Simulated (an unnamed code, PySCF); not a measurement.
How long does CCSD(T) take for Si4PH11O?

Si4PH11O (SMILES [SiH3]O[Si]([SiH3])([SiH3])P) has 17 atoms, and is taken here as neutral and with spin multiplicity 1. A run at the CCSD(T)/def2-SVP level (159 basis functions) needed 26 s in the unnamed code, on 4 threads of an Arm Neoverse V1.

Neighbour distances include: Si–P 2.27 Å, Si–Si 2.35 to 2.36 Å, Si–O 1.66 to 1.68 Å, P–H 1.43 Å. Single points, run with the unnamed code. Hardware for each run: 4 threads of an Arm Neoverse V1.

Method   Basis                       Energy (hartree)  Correlation energy (hartree)  Wall time  Notes
MP2      def2-TZVPP (395 functions)  −1578.80531       −0.89421                      14 s       26 frozen orbitals
CCSD(T)  def2-SVP (159 functions)    −1578.10573       −0.82885                      26 s       26 frozen orbitals

No cost ratio is given, since the runs differ in settings.

Another geometry was used too. Neighbour distances include: Si–P 2.28 Å, Si–Si 2.34 Å, Si–O 1.62 to 1.64 Å, P–H 1.38 Å. NMR calculation, computed with PySCF 2.14.0 (with in-house routines). Settings: pcSseg-1 (192 functions); density fitting; continuum solvent, dichloromethane; PBE0. Result: mean H shielding 28.11 ppm, HOMO–LUMO gap 6.29 eV.

Neighbour distances include: Si–P 2.28 Å, Si–Si 2.34 Å, Si–O 1.62 to 1.64 Å, P–H 1.38 Å. Single point, run with the unnamed code. Settings: def2-SVP (159 functions); no search from other starts. r²SCAN-D4 took 2.7 s on 4 threads of an Arm Neoverse V1. Result: energy −1580.51663 hartree.

The CCSD(T)/def2-SVP run was launched with:
    dft run input.yaml --threads 4 --pin off --max-ram 7830MiB --events-out events.jsonl --progress --plain --runs-dir runs

Each time is the wall time of a single run on a host shared with other jobs, which makes it rough. The times of the unnamed code are those of a development build of December 2026. Unless noted, its times include a search for a lower state from other starts. The results hold for the settings shown, and need not be converged.
